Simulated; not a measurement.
# The cost of calculations on Ti3O8

Ti3O8 has 11 atoms, and is taken here as neutral and with spin multiplicity 1. A run at the RPA@PBE/def2-SVP level (205 basis functions) took 8.5 s, on 4 threads of an AMD EPYC 7B13 (Zen 3), building on an earlier run.

Neighbour distances: Ti–Ti 3.24 to 3.35 Å, Ti–O 1.60 to 2.04 Å, O–O 1.50 Å. Single points, run with an electronic-structure code. Settings: no search from other starts; started from an earlier run. Each run used 4 threads of an AMD EPYC 7B13 (Zen 3).

| Method | Basis | Energy (hartree) | Correlation energy (hartree) | HOMO–LUMO gap (eV) | Dipole (D) | Wall time | Notes |
| --- | --- | --- | --- | --- | --- | --- | --- |
| PBE-D4 | def2-SVP (205 functions) | −3148.57394 | – | 2.82 | – | 3.7 s |  |
| r²SCAN-D4 | def2-TZVP (383 functions) | −3150.48390 | – | 3.33 | 0.12 | 15 s | also forces |
| PBE0-D4 | def2-SVP (205 functions) | −3148.50024 | – | 5.47 | – | 6.0 s |  |
| MP2 | def2-SVP (205 functions) | −3146.01923 | −2.55081 | – | – | 6.5 s | 23 frozen orbitals |
| RPA@PBE | def2-SVP (205 functions) | −3146.82719 | −3.61693 | – | – | 8.5 s | 23 frozen orbitals |

No ratio to PBE-D4/def2-SVP is drawn for the higher levels, because of different settings or a start from an earlier run.

The RPA@PBE/def2-SVP run was launched with `dft run in.yaml --threads 4 --pin off --events-out ev --progress --plain --max-ram 6963MiB`.

Each time is the wall time of a single run on a host shared with other jobs, which makes it rough. The times of the program are those of a development build of December 2026. The results hold for the settings shown, and need not be converged.
